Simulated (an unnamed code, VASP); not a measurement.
What PBE and r²SCAN cost for NaOsF3

The system is a crystal of composition NaOsF3. A run at the r²SCAN level (10 atoms, 8×8×4 k mesh) took 10 min in VASP, with 1 MPI rank on an AMD EPYC (Zen 5).

Cell: 10 atoms, space group Cmcm, edges of 3.194, 5.436 and 7.593 Å, angles of 90°, 90° and 72.9°, 12.60 Å³ per atom. Single point with forces and stress, computed with VASP 6.6.1. Settings: plane waves to 520 eV with PAW (F, Na_pv, Os); an 8×8×4 k mesh; no spin polarisation. r²SCAN took 10 min with 1 MPI rank on an AMD EPYC (Zen 5). Result: gap 0.73 eV, pressure 0.9 GPa, largest force 0.769 eV/Å.

The forces show that the atoms are well away from equilibrium. The time of r²SCAN includes a first step with PBE, which took 3.0 min.

Another cell: 10 atoms, space group Cmcm, edges of 3.167, 5.390 and 7.528 Å, angles of 90°, 90° and 72.9°, 12.28 Å³ per atom. Single point with forces and stress, computed with the unnamed code. Settings: plane waves to 420 eV with PAW; a 6×6×3 k mesh; no spin polarisation; PBE. Result: gap 0.19 eV, pressure 7.0 GPa, largest force 0.797 eV/Å.

The forces show that the atoms are well away from equilibrium.

Each step of the r²SCAN run was launched with:
    mpirun -np 1 vasp_std > vasp.out

Times are wall-clock times, each measured once on a host shared with other jobs, which makes it rough. Gaps are read on the k mesh, which can miss the band edges. Results belong to these settings; their convergence is not shown here.
